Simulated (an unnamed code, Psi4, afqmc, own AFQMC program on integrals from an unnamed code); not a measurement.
# Timings for CO: PBE, CCSDT(Q) and more

CO has 2 atoms, and is taken here as neutral and with spin multiplicity 1. A run at the CCSDT(Q)/cc-pVTZ level (60 basis functions) needed 19 s in the unnamed code, on 1 thread of an Intel Xeon Platinum 8375C (Ice Lake).

Neighbour distances: C–O 1.12 Å. Single points, computed with the unnamed code.

| Method | Basis | Energy (hartree) | Correlation energy (hartree) | HOMO–LUMO gap (eV) | Wall time | Hardware | Notes |
| --- | --- | --- | --- | --- | --- | --- | --- |
| PBE | cc-pVTZ (60 functions) | −113.22835 | – | 7.13 | 0.27 s | 1 thread, Intel Xeon Platinum 8375C (Ice Lake) |  |
| B97M-V | cc-pVTZ (60 functions) | −113.33381 | – | – | 0.69 s | 1 thread, Intel Xeon Platinum 8375C (Ice Lake) |  |
| r²SCAN | cc-pVTZ (60 functions) | −113.29384 | – | – | 0.60 s | 1 thread, Intel Xeon Platinum 8375C (Ice Lake) |  |
| HF | x2c-TZVPPall (62 functions) | −112.85293 | – | 18.62 | 0.18 s | 1 thread, Intel Xeon Platinum 8375C (Ice Lake) | no search from other starts |
| B3LYP | cc-pVTZ (60 functions) | −113.35723 | – | – | 0.30 s | 1 thread, Intel Xeon Platinum 8375C (Ice Lake) |  |
| PBE0 | cc-pVTZ (60 functions) | −113.22557 | – | 10.14 | 0.30 s | 1 thread, Intel Xeon Platinum 8375C (Ice Lake) |  |
| ωB97M-V | cc-pVTZ (60 functions) | −113.33283 | – | 15.12 | 0.85 s | 1 thread, Intel Xeon Platinum 8375C (Ice Lake) |  |
| B2PLYP | cc-pVTZ (60 functions) | −113.28390 | – | – | 0.54 s | 1 thread, Intel Xeon Platinum 8375C (Ice Lake) | 2 frozen orbitals |
| MP2 | cc-pVTZ (60 functions) | −113.13516 | −0.35428 | – | 0.87 s | 1 thread, Intel Xeon Platinum 8375C (Ice Lake) | 2 frozen orbitals; no search from other starts; also forces |
| RPA@PBE | cc-pVTZ (60 functions) | −113.30662 | −0.54430 | – | 0.48 s | 1 thread, Intel Xeon Platinum 8375C (Ice Lake) | 2 frozen orbitals |
| MRCISD+Q(6,4) | cc-pVDZ (28 functions) | −113.05050 | – | – | 0.66 s | 1 thread, Intel Xeon Platinum 8375C (Ice Lake) | frozen core |
| CCSD(T) | cc-pVTZ (60 functions) | −113.15524 | −0.37437 | – | 0.57 s | 1 thread, Intel Xeon Platinum 8375C (Ice Lake) | 2 frozen orbitals |
| CCSD(T) | def2-QZVPP (114 functions) | −113.18786 | −0.39700 | – | 5.5 s | 1 × NVIDIA H100 + 1 thread, AMD EPYC 7R13 (Zen 3) | 2 frozen orbitals |
| BCCD(T) | cc-pVTZ (60 functions) | −113.15537 | −0.37449 | – | 0.78 s | 1 thread, Intel Xeon Platinum 8375C (Ice Lake) | 2 frozen orbitals |
| CCSDT | 6-31G* (30 functions) | −113.03734 | −0.29971 | – | 0.81 s | 1 thread, Intel Xeon Platinum 8375C (Ice Lake) | 2 frozen orbitals |
| CCSDT(Q) | cc-pVTZ (60 functions) | −113.15647 | −0.37560 | – | 19 s | 1 thread, Intel Xeon Platinum 8375C (Ice Lake) | 2 frozen orbitals |
| CCSDTQ | cc-pVDZ (28 functions) | −113.05536 | −0.30567 | – | 41 s | 1 thread, Intel Xeon Platinum 8488C (Sapphire Rapids) | 2 frozen orbitals |
| full CI | 6-31G (18 functions) | −112.88262 | – | – | 22 s | 1 thread, Intel Xeon Platinum 8488C (Sapphire Rapids) | 2 frozen orbitals |

No ratio to PBE/cc-pVTZ is drawn for the higher levels, because of different hardware or settings or a very short run. CCSDT(Q)/cc-pVTZ lies 1.23 millihartree below CCSD(T)/cc-pVTZ.

Neighbour distances at the start: C–O 1.13 Å. Geometry optimisations, computed with the unnamed code.

| Method | Basis | Energy (hartree) | Correlation energy (hartree) | Dipole (D) | Wall time | Hardware | Notes |
| --- | --- | --- | --- | --- | --- | --- | --- |
| PBE | def2-TZVPP (62 functions) | −113.23432 | – | 0.21 | 0.77 s | 8 threads, Arm Neoverse N1 |  |
| r²SCAN | def2-TZVPP (62 functions) | −113.29859 | – | 0.18 | 1.6 s | 8 threads, Arm Neoverse N1 |  |
| B3LYP | def2-TZVPP (62 functions) | −113.36252 | – | 0.11 | 0.82 s | 8 threads, Arm Neoverse N1 |  |
| B2PLYP | aug-cc-pV(T+d)Z | −113.28718 | – | – | 3.4 s | 4 threads, Arm Neoverse V1 | 2 frozen orbitals |
| MP2 | def2-TZVPP (62 functions) | −113.13879 | −0.35456 | – | 1.0 s | 8 threads, Arm Neoverse N1 | 2 frozen orbitals |
| CCSD(T) | def2-TZVPP (62 functions) | −113.15906 | −0.37439 | – | 2.9 s | 8 threads, Arm Neoverse N1 | 2 frozen orbitals; no search from other starts |

No ratio to PBE/def2-TZVPP is drawn for the higher levels, because of different hardware or settings or possibly different numbers of steps.

Neighbour distances: C–O 1.12 Å. The geometry need not be a minimum. Single points, run with afqmc (an in-house AFQMC program). Settings: 10 correlated electrons; integrals made beforehand.

| Method | Basis | Energy (hartree) | Notes |
| --- | --- | --- | --- |
| AFQMC/CISD | 6-31G (18 functions) | −112.88241 | phaseless, with the CISD trial state; statistical error 0.17 millihartree |
| AFQMC/CISD | cc-pVTZ (60 functions) | −113.15553 | phaseless, with the CISD trial state; statistical error 0.84 millihartree |

Neighbour distances: C–O 1.12 Å. Single points, computed with Psi4 1.11. Settings: aug-cc-pVTZ (92 functions).

| Method | Energy (hartree) | Correlation energy (hartree) | HOMO–LUMO gap (eV) | Dipole (D) | Notes |
| --- | --- | --- | --- | --- | --- |
| PBE | −113.23025 | – | 7.07 | 0.24 |  |
| r²SCAN | −113.29519 | – | 7.83 | 0.18 |  |
| HF | −112.78198 | – | 16.97 | 0.24 | also forces |
| PBE0 | −113.22705 | – | 10.00 | 0.12 |  |
| B2PLYP | −113.28704 | – | – | – | 2 frozen orbitals; density fitting for correlation |
| MP2 | −113.14189 | −0.35991 | – | – | 2 frozen orbitals |
| MP3 | −113.13823 | −0.35625 | – | – | 2 frozen orbitals |
| CCSD(T) | −113.16184 | −0.37986 | – | – | 2 frozen orbitals |

MP2 gives 95 % of the correlation energy of CCSD(T).

The CCSDT(Q)/cc-pVTZ run was launched with `dft run in.yaml --threads 1 --pin off --events-out ev --progress --plain --max-ram 2176MiB`.

Times are wall-clock times, each measured once on a shared host, where other jobs can slow it. Other jobs may have used the GPU too. The times of the unnamed code are those of a development build of December 2026. Unless noted, its times include a search for a lower state from other starts. Results belong to these settings; their convergence is not shown here.
